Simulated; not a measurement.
# What HF and r²SCAN cost for CH4OSeSi

CH4OSeSi (SMILES C[Se][SiH]=O) has 8 atoms, and is taken here as neutral and with spin multiplicity 1. A run at the r²SCAN-D4/def2-SVP level (98 basis functions) needed 1.7 s, on 2 threads of an Arm Neoverse V1.

Neighbour distances include: Si–Se 2.26 Å, C–Se 1.96 Å, Si–O 1.51 Å, Si–H 1.45 Å. Single points, run with an electronic-structure code. Each run used 2 threads of an Arm Neoverse V1.

| Method | Basis | Energy (hartree) | Wall time | Notes |
| --- | --- | --- | --- | --- |
| r²SCAN-D4 | def2-SVP (98 functions) | −2806.24006 | 1.7 s | no search from other starts |
| HF | STO-3G (41 functions) | −2772.69497 | 0.22 s |  |

No ratio is drawn from the two times, since the runs differ in settings.

The r²SCAN-D4/def2-SVP run was launched with `dft run input.yaml --threads 2 --pin off --max-ram 4350MiB --events-out events.jsonl --progress --plain --runs-dir runs`.

Each time is the wall time of a single run on a host shared with other jobs, which makes it rough. The times of the program are those of a development build of December 2026. Unless noted, its times include a search for a lower state from other starts. The results hold for the settings shown, and need not be converged.
